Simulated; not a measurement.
# The cost of calculations on GeHF

GeHF has 3 atoms, and is taken here with a charge of +1 and with spin multiplicity 2. A run at the CCSDTQ/cc-pVDZ level (46 basis functions) needed 74 s, on one NVIDIA H100 GPU and 2 threads of an AMD EPYC 7R13 (Zen 3). Every run below took under five minutes.

Neighbour distances: Ge–F 1.75 Å, Ge–H 1.56 Å. Single points, computed with an electronic-structure code. Settings: unrestricted.

| Method | Basis | Energy (hartree) | Correlation energy (hartree) | Wall time | Hardware | Notes |
| --- | --- | --- | --- | --- | --- | --- |
| PBE | cc-pVDZ (46 functions) | −2176.65519 | – | 0.72 s | 1 thread, AMD EPYC 7R13 (Zen 3) |  |
| r²SCAN | cc-pVDZ (46 functions) | −2177.00659 | – | 1.6 s | 1 thread, AMD EPYC 7R13 (Zen 3) |  |
| HF | cc-pVDZ (46 functions) | −2175.03306 | – | 0.91 s | 1 thread, AMD EPYC 7R13 (Zen 3) |  |
| B3LYP | cc-pVDZ (46 functions) | −2177.10679 | – | 1.1 s | 1 thread, AMD EPYC 7R13 (Zen 3) |  |
| PBE0 | cc-pVDZ (46 functions) | −2176.70139 | – | 1.1 s | 1 thread, AMD EPYC 7R13 (Zen 3) |  |
| ωB97M-V | cc-pVDZ (46 functions) | −2176.92044 | – | 4.0 s | 1 thread, AMD EPYC 7R13 (Zen 3) |  |
| B2PLYP | cc-pVDZ (46 functions) | −2176.57693 | – | 1.5 s | 1 thread, AMD EPYC 7R13 (Zen 3) | 15 frozen orbitals |
| RPA@PBE | cc-pVDZ (46 functions) | −2175.40728 | −0.41634 | 1.1 s | 1 thread, AMD EPYC 7R13 (Zen 3) | 15 frozen orbitals |
| CCSD(T) | cc-pVDZ (46 functions) | −2175.30328 | −0.27022 | 2.2 s | 1 thread, AMD EPYC 7R13 (Zen 3) | 15 frozen orbitals |
| CCSD(T) | cc-pVTZ (87 functions) | −2175.49298 | −0.34771 | 25 s | 1 thread, AMD EPYC 7R13 (Zen 3) | 15 frozen orbitals; also forces |
| CCSDT(Q) | cc-pVDZ (46 functions) | −2175.30492 | −0.27185 | 13 s | 1 thread, AMD EPYC 7R13 (Zen 3) | 15 frozen orbitals |
| CCSDTQ | cc-pVDZ (46 functions) | −2175.30473 | −0.27165 | 74 s | 1 × NVIDIA H100 + 2 threads, AMD EPYC 7R13 (Zen 3) | 15 frozen orbitals |

No ratio to PBE/cc-pVDZ is drawn for the higher levels, because of different hardware or settings or searches for a lower state. CCSDTQ/cc-pVDZ lies 1.45 millihartree below CCSD(T)/cc-pVDZ.

The CCSDTQ/cc-pVDZ run was launched with `dft run in.yaml --threads 2 --pin off --events-out ev --progress --plain --max-ram 24576MiB --backend cuda --devices 0, --max-vram 18GiB`.

Times are wall-clock times, each measured once on a shared host, where other jobs can slow it. Other jobs may have used the GPU too. The program was a development build of December 2026, and later builds may differ in speed. Unless noted, its times include a search for a lower state from other starts. The results hold for the settings shown, and need not be converged.
